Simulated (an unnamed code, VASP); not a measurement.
# Timings for SrAl2B2O7: PBE and r²SCAN

The system is a crystal of composition SrAl2B2O7. A run at the r²SCAN level (12 atoms, 5×5×5 k mesh) finished in 28 min in VASP, with 1 MPI rank on an Intel Xeon Platinum 8488C (Sapphire Rapids).

Starting cell: 12 atoms, space group R32, edges of 8.466 Å, angles of 33.7°, 13.84 Å³ per atom. Relaxation of the atoms, run with the unnamed code. Further output: populations and field gradients. Settings: plane waves to 420 eV with PAW; a 5×5×5 k mesh; no spin polarisation. PBE result: gap 4.79 eV.

Cell: 12 atoms, space group R32, edges of 8.466 Å, angles of 33.7°, 13.84 Å³ per atom. Single point with forces, stress and field gradients, computed with VASP 6.6.1. Settings: plane waves to 520 eV with PAW (Al, B, O, Sr_sv); a 5×5×5 k mesh; no spin polarisation. r²SCAN took 28 min with 1 MPI rank on an Intel Xeon Platinum 8488C (Sapphire Rapids). Result: gap 5.28 eV, pressure 0.0 GPa, largest force 0.228 eV/Å.

The time of r²SCAN includes a first step with PBE, which took 5.6 min.

Each step of the r²SCAN run was launched with `mpirun -np 1 vasp_std > vasp.out`.

Each time is the wall time of a single run on a host shared with other jobs, which makes it rough. The unnamed code was a development build of December 2026. Gaps are read on the k mesh, which can miss the band edges. The results hold for the settings shown, and need not be converged.
